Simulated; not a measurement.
# NHS at 10 levels of theory: results, times and hardware

NHS has 3 atoms, and is taken here as neutral and with spin multiplicity 3, which need not be its ground state. A run at the CCSDT(Q)/cc-pVTZ level (78 basis functions) needed 19 s, on one NVIDIA H100 GPU and 2 threads of an AMD EPYC 7R13 (Zen 3). Every run below took under a minute.

Neighbour distances: N–S 1.55 Å, N–H 1.03 Å. Single points, computed with an electronic-structure code. Settings: unrestricted.

| Method | Basis | Energy (hartree) | Correlation energy (hartree) | Dipole (D) | Wall time | Hardware | Notes |
| --- | --- | --- | --- | --- | --- | --- | --- |
| PBE | cc-pVTZ (78 functions) | −453.27508 | – | – | 1.0 s | 1 thread, AMD EPYC 7R13 (Zen 3) |  |
| r²SCAN | cc-pVTZ (78 functions) | −453.45173 | – | 1.38 | 2.2 s | 1 thread, AMD EPYC 7R13 (Zen 3) | also forces |
| HF | cc-pVTZ (78 functions) | −452.54091 | – | – | 1.2 s | 1 thread, AMD EPYC 7R13 (Zen 3) |  |
| B3LYP | cc-pVTZ (78 functions) | −453.52428 | – | – | 1.1 s | 1 thread, AMD EPYC 7R13 (Zen 3) |  |
| HSE06 | cc-pVTZ (78 functions) | −453.29351 | – | – | 1.3 s | 1 thread, AMD EPYC 7R13 (Zen 3) |  |
| PBE0 | cc-pVTZ (78 functions) | −453.30338 | – | 1.40 | 1.3 s | 1 thread, AMD EPYC 7R13 (Zen 3) | also forces |
| B2PLYP | cc-pVTZ (78 functions) | −453.33790 | – | – | 1.7 s | 1 thread, AMD EPYC 7R13 (Zen 3) | 6 frozen orbitals |
| RPA@PBE | cc-pVTZ (78 functions) | −453.09577 | −0.58251 | – | 1.6 s | 1 thread, AMD EPYC 7R13 (Zen 3) | 6 frozen orbitals |
| CCSD(T) | cc-pVTZ (78 functions) | −452.92394 | −0.38301 | – | 19 s | 1 thread, AMD EPYC 7R13 (Zen 3) | 6 frozen orbitals; also forces |
| CCSD(T) | def2-QZVPP (157 functions) | −452.96394 | −0.40995 | – | 8.5 s | 4 threads, Arm Neoverse V2 | 6 frozen orbitals |
| CCSDT(Q) | cc-pVTZ (78 functions) | −452.92624 | −0.38531 | – | 19 s | 1 × NVIDIA H100 + 2 threads, AMD EPYC 7R13 (Zen 3) | 6 frozen orbitals |

No ratio to PBE/cc-pVTZ is drawn for the higher levels, because of different hardware or settings or searches for a lower state. CCSDT(Q)/cc-pVTZ lies 2.30 millihartree below CCSD(T)/cc-pVTZ.

The CCSDT(Q)/cc-pVTZ run was launched with `dft run in.yaml --threads 2 --pin off --events-out ev --progress --plain --max-ram 24576MiB --backend cuda --devices 0, --max-vram 18GiB`.

Each time is the wall time of a single run on a host shared with other jobs, which makes it rough. Other jobs may have used the GPU too. The times of the program are those of a development build of December 2026. Unless noted, its times include a search for a lower state from other starts. The results hold for the settings shown, and need not be converged.
